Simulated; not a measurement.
BeF2: results and run times by method

The system is a crystal of composition BeF2. A run at the r²SCAN level (6 atoms, 6×6×10 k mesh) took 4.2 s, on 2 threads of an Arm Neoverse V2. Every run below took under a minute.

Cell: 6 atoms, space group P4_2/mnm, edges of 4.218, 4.218 and 2.535 Å, angles of 90°, 7.52 Å³ per atom. Single points with forces, stress and bands on a path, computed with an electronic-structure code. Settings: a 6×6×10 k mesh; no spin polarisation. Each run used 2 threads of an Arm Neoverse V2.

Method  Basis        Gap (eV)  Pressure (GPa)  Largest force (eV/Å)  Wall time
PBE     PAW, 420 eV  9.17      6.3             0.043                 1.8 s
r²SCAN  PAW, 500 eV  10.24     0.0             0.000                 4.2 s

No ratio is drawn from the two times, since the runs differ in settings.

Starting cell: 6 atoms, space group P4_2/mnm, edges of 4.229, 4.229 and 2.539 Å, angles of 90°, 7.57 Å³ per atom. Relaxation of cell and atoms, run with an electronic-structure code. Settings: plane waves to 500 eV with PAW; a 6×6×10 k mesh; no spin polarisation. r²SCAN+rVV10 took 33 s on 2 threads of an Arm Neoverse V2. Result: relaxed volume 7.41 Å³/atom, gap 10.27 eV.

The r²SCAN run was launched with:
    dft run input.yaml --threads 2 --pin off --max-ram 3686MiB --backend cpu --events-out ev --progress --plain --runs-dir out

Each time is the wall time of a single run on a shared host, where other jobs can slow it. The program was a development build of December 2026, and later builds may differ in speed. Gaps are read on the k mesh, which can miss the band edges. The results hold for the settings shown, and need not be converged.
